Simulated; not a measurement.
B2H4Se: results and run times by method

B2H4Se has 7 atoms, and is taken here as neutral and with spin multiplicity 1. A run at the CCSD(T)/def2-TZVPP level (166 basis functions) needed 29 s, on 2 threads of an Intel Xeon Platinum 8259CL (Cascade Lake). Every run below took under a minute.

Neighbour distances: B–Se 1.83 to 2.07 Å, B–B 1.89 Å, B–H 1.18 to 1.36 Å. Single points, run with an electronic-structure code. Settings: def2-TZVPP (166 functions). Each run used 2 threads of an Intel Xeon Platinum 8259CL (Cascade Lake).

Method     Energy (hartree)  Correlation energy (hartree)  HOMO–LUMO gap (eV)  Wall time  Notes
PBE-D4     −2453.22409       –                             –                   1.8 s
r²SCAN-D4  −2453.62539       –                             –                   3.2 s
B3LYP-D4   −2453.72490       –                             –                   2.4 s
PBE0-D4    −2453.31595       –                             5.49                2.5 s
ωB97M-V    −2453.49596       –                             –                   7.0 s
CCSD(T)    −2452.09389       −0.55375                      –                   29 s       11 frozen orbitals

With matching settings and hardware, r²SCAN-D4 took about 1.8 times as long as PBE-D4, ωB97M-V about 4.0 times and CCSD(T) about 16 times.

The CCSD(T) run was launched with:
    dft run in.yaml --threads 2 --pin off --events-out ev --progress --plain --max-ram 4352MiB

Times are wall-clock times, each measured once on a shared host, where other jobs can slow it. The times of the program are those of a development build of December 2026. Unless noted, its times include a search for a lower state from other starts. Results belong to these settings; their convergence is not shown here.
